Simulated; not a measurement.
# Ga47N47Te at 3 levels of theory: results, times and hardware

The system is a supercell of composition Ga47N47Te with a charge of −1 per cell. A run at the HSE06 level (95 atoms, 1×1×1 shifted k mesh) finished in 91 s, on one NVIDIA H100 GPU and 4 threads of an AMD EPYC 7R13 (Zen 3), building on an earlier run. Every run below took under five minutes.

Cell: 95 atoms, edges of 11.150, 11.150 and 10.487 Å, angles of 90°, 90° and 120°, 11.88 Å³ per atom. Single points with forces, run with an electronic-structure code. Settings: spin-polarised; total moment held. Hardware for each run: one NVIDIA H100 GPU and 4 threads of an AMD EPYC 7R13 (Zen 3).
- PBE (plane waves to 420 eV with PAW (an earlier set); 2×2×2 shifted mesh; started from an earlier run; also populations, field gradients and analysis of states): 30 s; gap 0.30 eV, largest force 0.054 eV/Å, net moment 1.00 μB
- r²SCAN (plane waves to 500 eV with PAW (an earlier set); 1×1×1 shifted mesh): 5.8 s; gap 0.60 eV, largest force 0.411 eV/Å, net moment 1.00 μB
- HSE06 (plane waves to 420 eV with PAW (an earlier set); 1×1×1 shifted mesh; started from an earlier run; also populations, field gradients and analysis of states): 91 s; gap 1.10 eV, largest force 0.236 eV/Å, net moment 1.00 μB

No ratio to PBE is drawn for r²SCAN or HSE06, since the runs differ in settings.

Times are wall-clock times, each measured once on a shared host, where other jobs can slow it. Other jobs may have used the GPU too. The program was a development build of December 2026, and later builds may differ in speed. With spin, its times can include a search for a lower state. Gaps lie between the cell's highest filled and lowest empty level on the k mesh. The results hold for the settings shown, and need not be converged.
